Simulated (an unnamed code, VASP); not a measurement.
# What PBE and r²SCAN cost for NdB6

The system is a crystal of composition NdB6. A run at the r²SCAN level (7 atoms, 2×2×2 shifted k mesh) finished in 8.9 min in VASP, with 1 MPI rank on an Intel Xeon.

Starting cell: 7 atoms, space group Pm-3m, edges of 4.130 Å, angles of 90°, 10.06 Å³ per atom. Relaxation of cell and atoms, computed with the unnamed code. Settings: plane waves to 660 eV with PAW (another set); a 10×10×10 k mesh; no spin polarisation; PBE. Result: relaxed volume 10.10 Å³/atom, no gap.

Another cell: 7 atoms, space group P1, edges of 4.122, 4.124 and 4.141 Å, angles of 90.2°, 88.2° and 88.7°, 10.05 Å³ per atom. Single point with forces, stress, populations and fields on a grid, run with VASP 6.6.1. Settings: plane waves to 800 eV with PAW (B, Nd); a 2×2×2 shifted k mesh; spin-polarised. r²SCAN took 8.9 min with 1 MPI rank on an Intel Xeon. Result: gap 0.41 eV, pressure 7.8 GPa, largest force 4.960 eV/Å, net moment 0.12 μB.

The forces show that the atoms are well away from equilibrium. The time of r²SCAN includes a first step with PBE, which took 2.9 min.

Each step of the r²SCAN run was launched with `mpirun -np 1 vasp_std > vasp.out`.

Each time is the wall time of a single run on a shared host, where other jobs can slow it. The unnamed code was a development build of December 2026. Gaps are read on the k mesh, which can miss the band edges. The 2×2×2 mesh is coarse, and a denser one would cost more. Some runs may not have reached the lowest state. The results hold for the settings shown, and need not be converged.
